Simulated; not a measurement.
# BH2O2Br: results and run times by method

BH2O2Br has 6 atoms, and is taken here with a charge of +1 and with spin multiplicity 2. A run at the RPA@PBE/cc-pVQZ level (293 basis functions) needed 63 s, on 2 threads of an Arm Neoverse V2.

Neighbour distances: B–Br 1.94 Å, B–O 1.35 Å, O–H 0.96 Å. Single point, run with an electronic-structure code. Settings: cc-pVQZ (293 functions); unrestricted. RPA@PBE (12 frozen orbitals) took 63 s on 2 threads of an Arm Neoverse V2. Result: energy −2749.23371 hartree, correlation energy −1.41214 hartree.

Another geometry was used too. Neighbour distances: B–Br 1.94 Å, B–O 1.36 Å, O–H 0.96 Å. Single point, computed with an electronic-structure code. Settings: def2-TZVPD (192 functions); unrestricted. PBE0 took 63 s on 2 threads of an AMD EPYC (Zen 3). Result: energy −2749.99041 hartree.

The RPA@PBE/cc-pVQZ run was launched with `dft run input.yaml --threads 2 --pin off --max-ram 5400MiB --backend cpu --events-out ev --progress --plain --runs-dir out`.

Each time is the wall time of a single run on a host shared with other jobs, which makes it rough. The times of the program are those of a development build of December 2026. Unless noted, its times include a search for a lower state from other starts. The results hold for the settings shown, and need not be converged.
